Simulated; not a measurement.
The cost of calculations on MoNH3S2O

MoNH3S2O has 8 atoms, and is taken here as neutral and with spin multiplicity 1. A run at the r²SCAN-D4/def2-SVP level (110 basis functions) needed 1.8 s, on 2 threads of an Intel Xeon Platinum 8488C (Sapphire Rapids).

Neighbour distances include: Mo–S 2.15 to 2.31 Å, Mo–O 1.86 Å, Mo–N 1.89 Å, S–O 1.63 Å. Single points, computed with an electronic-structure code. Each one ran with 2 threads of an Intel Xeon Platinum 8488C (Sapphire Rapids).

Method     Basis                     Energy (hartree)  HOMO–LUMO gap (eV)  Wall time  Notes
r²SCAN-D4  def2-SVP (110 functions)  −996.00767        1.97                1.8 s      no search from other starts; core potential
HF         STO-3G (58 functions)     −4851.67690       –                   0.87 s

No ratio is drawn from the two times, since the runs differ in settings.

The r²SCAN-D4/def2-SVP run was launched with:
    dft run input.yaml --threads 2 --pin off --max-ram 5220MiB --events-out events.jsonl --progress --plain --runs-dir runs

Times are wall-clock times, each measured once on a host shared with other jobs, which makes it rough. The program was a development build of December 2026, and later builds may differ in speed. Unless noted, its times include a search for a lower state from other starts. The results hold for the settings shown, and need not be converged.
